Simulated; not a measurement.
The cost of calculations on CFNSi

CFNSi has 4 atoms, and is taken here as neutral and with spin multiplicity 1. A run at the r²SCAN-D4/def2-SVP level (60 basis functions) needed 0.86 s, on 2 threads of an Arm Neoverse V2. Every run below took under ten seconds.

Neighbour distances: Si–C 1.80 Å, C–N 1.19 Å. No bond of normal length joins CNSi and F, which come within 1.74 Å. Single points, computed with an electronic-structure code. Each one ran with 2 threads of an Arm Neoverse V2.

Method     Basis                    Energy (hartree)  Wall time  Notes
r²SCAN-D4  def2-SVP (60 functions)  −481.62979        0.86 s     no search from other starts
HF         STO-3G (24 functions)    −474.50814        0.08 s

No ratio is drawn from the two times, since the runs differ in settings.

The r²SCAN-D4/def2-SVP run was launched with:
    dft run input.yaml --threads 2 --pin off --max-ram 4350MiB --events-out events.jsonl --progress --plain --runs-dir runs

Times are wall-clock times, each measured once on a shared host, where other jobs can slow it. The program was a development build of December 2026, and later builds may differ in speed. Unless noted, its times include a search for a lower state from other starts. Results belong to these settings; their convergence is not shown here.
